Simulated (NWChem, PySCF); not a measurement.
# What PBE and PBE0 cost for BSiPH7O

BSiPH7O (SMILES B[PH2+][SiH2]O) has 11 atoms, and is taken here with a charge of +1 and with spin multiplicity 1. An NMR calculation at the PBE0/pcSseg-1 level (117 basis functions) needed 8.4 s in PySCF, on 1 thread of an Arm Neoverse V1.

Neighbour distances include: Si–P 2.33 Å, Si–O 1.60 Å, B–P 1.86 Å, P–H 1.38 Å. NMR calculations with field gradients, computed with PySCF 2.14.0 (with in-house routines). Settings: density fitting.
- PBE (def2-TZVP, 178 functions; continuum solvent, dimethylsulfoxide; also a triplet excitation): 14 s on 1 thread of an Arm Neoverse V2; mean H shielding 25.17 ppm, HOMO–LUMO gap 3.76 eV
- PBE0 (pcSseg-1, 117 functions): 8.4 s on 1 thread of an Arm Neoverse V1; mean H shielding 25.36 ppm, HOMO–LUMO gap 6.30 eV

No cost ratio is given, since the runs differ in hardware and settings.

Neighbour distances include: Si–P 2.33 Å, Si–O 1.60 Å, B–P 1.86 Å, P–H 1.38 Å. Single points with forces, computed with NWChem 7.3.0. Hardware for each run: 1 thread of an AMD EPYC 7B13 (Zen 3).
- rSCAN (6-31G*, 78 functions): energy −734.89416 hartree, HOMO–LUMO gap 4.40 eV
- MPWB1K (3-21G, 58 functions): energy −731.00995 hartree, HOMO–LUMO gap 7.85 eV

The MPWB1K/3-21G run was launched with `nwchem a.nw > a.out`.

Times are wall-clock times, each measured once on a shared host, where other jobs can slow it. The results hold for the settings shown, and need not be converged.
